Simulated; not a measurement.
# How long does CCSD(T) take for CH4ClFO3W?

CH4ClFO3W (SMILES C[O][W](=[O])([OH])([F])[Cl]) has 11 atoms, and is taken here as neutral and with spin multiplicity 1. A run at the CCSD(T)/def2-SVP level (140 basis functions) took 59 s, on 4 threads of an Arm Neoverse V2.

Neighbour distances include: W–Cl 2.31 Å, W–F 1.88 Å, W–O 1.68 to 1.91 Å, C–O 1.40 Å. Single points, run with an electronic-structure code. Settings: core potential. Hardware for each run: 4 threads of an Arm Neoverse V2.

| Method | Basis | Energy (hartree) | Correlation energy (hartree) | HOMO–LUMO gap (eV) | Dipole (D) | Wall time | Notes |
| --- | --- | --- | --- | --- | --- | --- | --- |
| LDA | def2-TZVPP (309 functions) | −889.57961 | – | 3.76 | – | 2.7 s |  |
| revPBE-D4 | def2-TZVPP (309 functions) | −893.66032 | – | 3.83 | – | 4.6 s |  |
| B97M-V | def2-TZVPP (309 functions) | −893.53734 | – | 4.31 | – | 21 s |  |
| r²SCAN-D4 | def2-TZVPP (309 functions) | −893.60681 | – | 4.19 | 3.68 | 12 s | also forces |
| HSE06-D4 | def2-TZVPP (309 functions) | −893.18561 | – | 5.20 | – | 8.5 s |  |
| LC-ωPBE | def2-TZVPP (309 functions) | −893.42129 | – | 10.99 | – | 6.0 s |  |
| PBE0-D4 | def2-TZVPP (309 functions) | −893.21031 | – | 5.98 | – | 8.0 s |  |
| PBE-QIDH | def2-TZVPP (309 functions) | −892.97314 | – | – | – | 16 s | 10 frozen orbitals |
| MP2 | def2-TZVPP (309 functions) | −892.33668 | −1.85197 | – | – | 9.5 s | 10 frozen orbitals |
| RPA@PBE | def2-TZVPP (309 functions) | −893.09545 | −2.73558 | – | – | 18 s | 10 frozen orbitals |
| CCSD(T) | def2-SVP (140 functions) | −891.28044 | −1.44973 | – | – | 59 s | 10 frozen orbitals |

On like hardware and at like settings, PBE-QIDH/def2-TZVPP took about 5.8 times as long as LDA/def2-TZVPP, MP2/def2-TZVPP about 3.6 times and RPA@PBE/def2-TZVPP about 6.8 times. No ratio to LDA/def2-TZVPP is drawn for r²SCAN-D4/def2-TZVPP or CCSD(T)/def2-SVP, since the runs differ in settings.

The CCSD(T)/def2-SVP run was launched with `dft run in.yaml --threads 4 --pin off --events-out ev --progress --plain --max-ram 11315MiB`.

Each time is the wall time of a single run on a host shared with other jobs, which makes it rough. The times of the program are those of a development build of December 2026. Unless noted, its times include a search for a lower state from other starts. Results belong to these settings; their convergence is not shown here.
